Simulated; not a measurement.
# What r²SCAN and PBE0 cost for C5H7NS

C5H7NS (SMILES CCc1cnsc1) has 14 atoms, and is taken here as neutral and with spin multiplicity 3, which need not be its ground state. A run at the PBE0/def2-SVPD level (203 basis functions) needed 15 s, on 4 threads of an Arm Neoverse V1.

Neighbour distances include: N–S 1.66 Å, C–S 1.71 Å, C–N 1.31 Å, C–C 1.38 to 1.53 Å. Single point, run with an electronic-structure code. Settings: def2-SVPD (203 functions); unrestricted. PBE0 took 15 s on 4 threads of an Arm Neoverse V1. Result: energy −646.80761 hartree.

Another geometry was used too. Neighbour distances include: N–S 1.63 Å, C–S 1.71 Å, C–N 1.30 Å, C–C 1.37 to 1.53 Å. Single point, computed with an electronic-structure code. Settings: def2-SVP (137 functions); unrestricted; no search from other starts. r²SCAN-D4 took 3.9 s on 4 threads of an Arm Neoverse V1. Result: energy −647.04546 hartree.

The PBE0/def2-SVPD run was launched with `dft run input.yaml --threads 4 --pin off --max-ram 7830MiB --events-out events.jsonl --progress --plain --runs-dir runs`.

Times are wall-clock times, each measured once on a host shared with other jobs, which makes it rough. The program was a development build of December 2026, and later builds may differ in speed. Unless noted, its times include a search for a lower state from other starts. The results hold for the settings shown, and need not be converged.
